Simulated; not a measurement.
# MgAl3 at 10 levels of theory: results, times and hardware

MgAl3 has 4 atoms, and is taken here as neutral and with spin multiplicity 2. A run at the CCSD(T)/def2-TZVPP level (158 basis functions) needed 50 s, on 4 threads of an Arm Neoverse V1, building on an earlier run. Every run below took under a minute.

Neighbour distances: Al–Al 2.65 Å, Mg–Al 2.67 to 2.90 Å. Single points, run with an electronic-structure code. Settings: unrestricted; no search from other starts. Each run used 4 threads of an Arm Neoverse V1.

| Method | Basis | Energy (hartree) | Correlation energy (hartree) | Wall time | Notes |
| --- | --- | --- | --- | --- | --- |
| PBE-D4 | def2-TZVP (143 functions) | −926.81280 | – | 3.3 s | started from an earlier run |
| r²SCAN-D4 | def2-TZVP (143 functions) | −927.21322 | – | 16 s | started from an earlier run |
| HF | 6-31G (52 functions) | −925.20111 | – | 0.45 s |  |
| CAM-B3LYP-D4 | def2-TZVP (143 functions) | −927.30776 | – | 9.5 s | started from an earlier run |
| PBE0-D4 | def2-TZVP (143 functions) | −926.88495 | – | 6.0 s | started from an earlier run |
| ωB97X-V | def2-TZVP (143 functions) | −927.12984 | – | 27 s | started from an earlier run |
| PBE-QIDH | def2-TZVP (143 functions) | −926.55845 | – | 7.0 s | 16 frozen orbitals; started from an earlier run |
| MP2 | def2-TZVP (143 functions) | −925.66476 | −0.36032 | 2.4 s | 16 frozen orbitals; started from an earlier run |
| RPA@PBE | def2-TZVP (143 functions) | −925.94027 | −0.68669 | 3.8 s | 16 frozen orbitals; started from an earlier run |
| CCSD(T) | def2-TZVPP (158 functions) | −925.74307 | −0.43842 | 50 s | 16 frozen orbitals; started from an earlier run |

No ratio to PBE-D4/def2-TZVP is drawn for the higher levels, because of different settings or a start from an earlier run. ⟨S²⟩ of the unrestricted determinant reaches 2.00, against 0.75 for a pure spin state. The T1 diagnostic reaches 0.081, so coupled cluster is less dependable here than usual.

The CCSD(T)/def2-TZVPP run was launched with `dft run in.yaml --threads 4 --pin off --events-out ev --progress --plain --max-ram 3916MiB`.

Each time is the wall time of a single run on a shared host, where other jobs can slow it. The program was a development build of December 2026, and later builds may differ in speed. The results hold for the settings shown, and need not be converged.
